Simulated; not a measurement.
How long does CCSD(T) take for C2H7Cl2InO?

C2H7Cl2InO (SMILES C[OH+][In-]([CH3])([Cl])[Cl]) has 13 atoms, and is taken here as neutral and with spin multiplicity 1. A run at the CCSD(T)/def2-SVP level (139 basis functions) needed 38 s, on 4 threads of an Intel Xeon Platinum 8259CL (Cascade Lake). Every run below took under a minute.

Neighbour distances include: In–Cl 2.35 to 2.37 Å, In–O 2.32 Å, In–C 2.13 Å, C–O 1.43 Å. Single points, run with an electronic-structure code. Settings: core potential. Each run used 4 threads of an Intel Xeon Platinum 8259CL (Cascade Lake).

Method     Basis                       Energy (hartree)  Correlation energy (hartree)  HOMO–LUMO gap (eV)  Dipole (D)  Wall time  Notes
BLYP-D4    def2-TZVPP (325 functions)  −1266.30388       –                             4.95                –           6.5 s
revPBE-D4  def2-TZVPP (325 functions)  −1266.25261       –                             5.13                –           7.0 s
B97M-V     def2-TZVPP (325 functions)  −1266.14450       –                             5.64                –           25 s
r²SCAN-D4  def2-TZVPP (325 functions)  −1266.32802       –                             5.67                4.18        13 s       also forces
HSE06-D4   def2-TZVPP (325 functions)  −1265.90019       –                             6.49                –           17 s
LC-ωPBE    def2-TZVPP (325 functions)  −1266.09166       –                             12.14               –           11 s
PBE0-D4    def2-TZVPP (325 functions)  −1265.92609       –                             7.25                –           15 s
B2PLYP     def2-TZVPP (325 functions)  −1265.80047       –                             –                   –           23 s       17 frozen orbitals
MP2        def2-TZVPP (325 functions)  −1264.37419       −1.27019                      –                   –           20 s       17 frozen orbitals
RPA@PBE    def2-TZVPP (325 functions)  −1265.03761       −2.01267                      –                   –           16 s       17 frozen orbitals
CCSD(T)    def2-SVP (139 functions)    −1263.52602       −0.92303                      –                   –           38 s       17 frozen orbitals

With matching settings and hardware, B2PLYP/def2-TZVPP took about 3.5 times as long as BLYP-D4/def2-TZVPP, MP2/def2-TZVPP about 3.1 times and RPA@PBE/def2-TZVPP about 2.5 times. No ratio to BLYP-D4/def2-TZVPP is drawn for r²SCAN-D4/def2-TZVPP or CCSD(T)/def2-SVP, since the runs differ in settings.

The CCSD(T)/def2-SVP run was launched with:
    dft run in.yaml --threads 4 --pin off --events-out ev --progress --plain --max-ram 11315MiB

Each time is the wall time of a single run on a host shared with other jobs, which makes it rough. The times of the program are those of a development build of December 2026. Unless noted, its times include a search for a lower state from other starts. The results hold for the settings shown, and need not be converged.
